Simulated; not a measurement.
# Ca31MoF64 at 2 levels of theory: results, times and hardware

The system is a supercell of composition Ca31MoF64 with a charge of +1 per cell. A run at the HSE06 level (96 atoms, 1×1×1 shifted k mesh) finished in 67 s, on one NVIDIA GB200 GPU and 8 threads of an Arm Neoverse V2. Every run below took under five minutes.

Cell: 96 atoms, edges of 10.843 Å, angles of 90°, 13.28 Å³ per atom. Single point with forces, populations and analysis of states, run with an electronic-structure code. Settings: plane waves to 420 eV with PAW; a 1×1×1 shifted k mesh; spin-polarised; symmetry off. HSE06 took 67 s on one NVIDIA GB200 GPU and 8 threads of an Arm Neoverse V2. Result: gap 2.44 eV, largest force 0.027 eV/Å, net moment 1.00 μB.

Starting cell: 96 atoms, edges of 10.843 Å, angles of 90°, 13.28 Å³ per atom. Its atoms' positions may differ from those above. Relaxation of the atoms, run with an electronic-structure code. Further output: populations. Settings: plane waves to 420 eV with PAW; a 1×1×1 shifted k mesh; spin-polarised; symmetry off. PBEsol took 9.8 s on one NVIDIA GB200 GPU and 8 threads of an Arm Neoverse V2. Result: gap 0.11 eV, net moment 1.00 μB.

The HSE06 run was launched with `dft run in.yaml --threads 8 --pin off --max-ram 118750MiB --runs-dir r --events-out ev --progress --plain --backend cuda --devices 0, --max-vram 170GiB`.

Each time is the wall time of a single run on a shared host, where other jobs can slow it. Other jobs may have used the GPU too. The times of the program are those of a development build of December 2026. With spin, its times can include a search for a lower state. Gaps lie between the cell's highest filled and lowest empty level on the k mesh. The results hold for the settings shown, and need not be converged.
